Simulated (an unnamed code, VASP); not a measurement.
Be4 at 2 levels of theory: results, times and hardware

The system is a slab of composition Be4. A run at the r²SCAN level (4 atoms, 21×21×1 k mesh) finished in 18 s in the unnamed code, on 1 thread of an Intel Xeon Platinum 8259CL (Cascade Lake).

Cell: 4 atoms, edges of 2.261, 2.261 and 21.356 Å, angles of 90°, 90° and 120°. Single point with forces, stress and fields on a grid, run with the unnamed code. Settings: plane waves to 500 eV with PAW; a 21×21×1 k mesh; no spin polarisation. r²SCAN took 18 s on 1 thread of an Intel Xeon Platinum 8259CL (Cascade Lake). Result: no gap, largest force 0.007 eV/Å.

Another structure of this composition: 4 atoms, edges of 2.258, 2.258 and 21.327 Å, angles of 90°, 90° and 60°. Single point with forces and stress, computed with VASP 6.6.1. Settings: plane waves to 520 eV with PAW (Be); a 17×17×1 k mesh; no spin polarisation; PBEsol with 1 MPI rank on an Intel Xeon. Result: no gap, largest force 0.211 eV/Å.

The r²SCAN run was launched with:
    dft run input.yaml --threads 1 --pin off --max-ram 3584MiB --backend cpu --events-out ev --progress --plain --runs-dir out

Times are wall-clock times, each measured once on a host shared with other jobs, which makes it rough. The times of the unnamed code are those of a development build of December 2026. The results hold for the settings shown, and need not be converged.
